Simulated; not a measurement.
Hf27H2O55 at 3 levels of theory: results, times and hardware

The system is a slab of composition Hf27H2O55. A run at the HSE06-D3(BJ) level (84 atoms, 1×1×1 k mesh) needed 16 s, on one NVIDIA H100 GPU and 4 threads of an AMD EPYC 7R13 (Zen 3). Every run below took under a minute.

Cell: 84 atoms, edges of 10.776, 10.776 and 22.832 Å, angles of 90°, 90° and 60°. Single points, run with an electronic-structure code. Settings: a 1×1×1 k mesh; no spin polarisation. Hardware for each run: one NVIDIA H100 GPU and 4 threads of an AMD EPYC 7R13 (Zen 3).

Method        Basis        Gap (eV)  Largest force (eV/Å)  Wall time  Notes
PBE           PAW, 420 eV  4.31      0.629                 2.0 s      also forces
r²SCAN        PAW, 500 eV  4.82      0.792                 4.1 s      also forces
HSE06-D3(BJ)  PAW, 420 eV  6.00      –                     16 s

No ratio to PBE is drawn for r²SCAN or HSE06-D3(BJ), since the runs differ in settings. From PBE to HSE06-D3(BJ) the gap goes from 4.31 to 6.00 eV. The forces show that the atoms are well away from equilibrium.

Times are wall-clock times, each measured once on a shared host, where other jobs can slow it. Other jobs may have used the GPU too. The program was a development build of December 2026, and later builds may differ in speed. Gaps lie between the cell's highest filled and lowest empty level on the k mesh. Results belong to these settings; their convergence is not shown here.
